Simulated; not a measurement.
# Timings for C2H10GeOSi: r²SCAN, CCSD(T) and more

C2H10GeOSi (SMILES C[SiH]([GeH3])CO) has 15 atoms, and is taken here as neutral and with spin multiplicity 1. A run at the CCSD(T)/def2-SVP level (142 basis functions) needed 13 s, on 2 threads of an Intel Xeon 6975P-C (Granite Rapids). Every run below took under a minute.

Neighbour distances include: Ge–Si 2.41 Å, Si–C 1.89 to 1.91 Å, C–O 1.42 Å, Ge–H 1.55 Å. Single points, computed with an electronic-structure code. Hardware for each run: 2 threads of an Intel Xeon 6975P-C (Granite Rapids).

| Method | Basis | Energy (hartree) | Correlation energy (hartree) | Wall time | Notes |
| --- | --- | --- | --- | --- | --- |
| MP2 | def2-TZVPP (323 functions) | −2521.77615 | −0.98576 | 8.1 s | 17 frozen orbitals |
| CCSD(T) | def2-SVP (142 functions) | −2521.13747 | −0.89679 | 13 s | 17 frozen orbitals |

No ratio is drawn from the two times, since the runs differ in settings.

Another geometry was used too. Neighbour distances include: Ge–Si 2.34 Å, Si–C 1.90 to 1.92 Å, C–O 1.43 Å, Ge–H 1.49 to 1.51 Å. Single point, run with an electronic-structure code. Settings: def2-SVP (142 functions); no search from other starts. r²SCAN-D4 took 1.6 s on 2 threads of an Intel Xeon 6975P-C (Granite Rapids). Result: energy −2523.34569 hartree, HOMO–LUMO gap 6.08 eV.

The CCSD(T)/def2-SVP run was launched with `dft run input.yaml --threads 2 --pin off --max-ram 5220MiB --events-out events.jsonl --progress --plain --runs-dir runs`.

Each time is the wall time of a single run on a shared host, where other jobs can slow it. The times of the program are those of a development build of December 2026. Unless noted, its times include a search for a lower state from other starts. The results hold for the settings shown, and need not be converged.
